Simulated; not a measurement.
# How long does HSE06 take for Cd49Se48?

The system is a supercell of composition Cd49Se48 with a charge of +2 per cell. A run at the HSE06 level (97 atoms, 1×1×1 shifted k mesh) needed 4.7 min, on one NVIDIA GB300 GPU and 8 threads of an Arm Neoverse V2. Every run below took under five minutes.

Cell: 97 atoms, edges of 12.907, 14.903 and 14.042 Å, angles of 90°, 27.84 Å³ per atom. Single points with forces, populations and analysis of states, run with an electronic-structure code. Settings: a 1×1×1 shifted k mesh; no spin polarisation; symmetry off.

| Method | Basis | Gap (eV) | Largest force (eV/Å) | Wall time | Hardware |
| --- | --- | --- | --- | --- | --- |
| PBE | PAW, 420 eV | 1.38 | 0.104 | 14 s | 1 × NVIDIA H100 + 4 threads, AMD EPYC 7R13 (Zen 3) |
| r²SCAN | PAW, 500 eV | 1.72 | 0.108 | 33 s | 1 × NVIDIA H100 + 4 threads, AMD EPYC 7R13 (Zen 3) |
| HSE06 | PAW, 420 eV | 2.18 | 0.142 | 4.7 min | 1 × NVIDIA GB300 + 8 threads, Arm Neoverse V2 |

No ratio to PBE is drawn for r²SCAN or HSE06, since the runs differ in hardware or settings. The gap is 0.80 eV wider with HSE06 than with PBE.

The HSE06 run was launched with `dft run in.yaml --threads 8 --pin off --max-ram 118750MiB --runs-dir r --events-out ev --progress --plain --backend cuda --devices 0,`.

Each time is the wall time of a single run on a shared host, where other jobs can slow it. Other jobs may have used the GPU too. The program was a development build of December 2026, and later builds may differ in speed. Gaps lie between the cell's highest filled and lowest empty level on the k mesh. The results hold for the settings shown, and need not be converged.
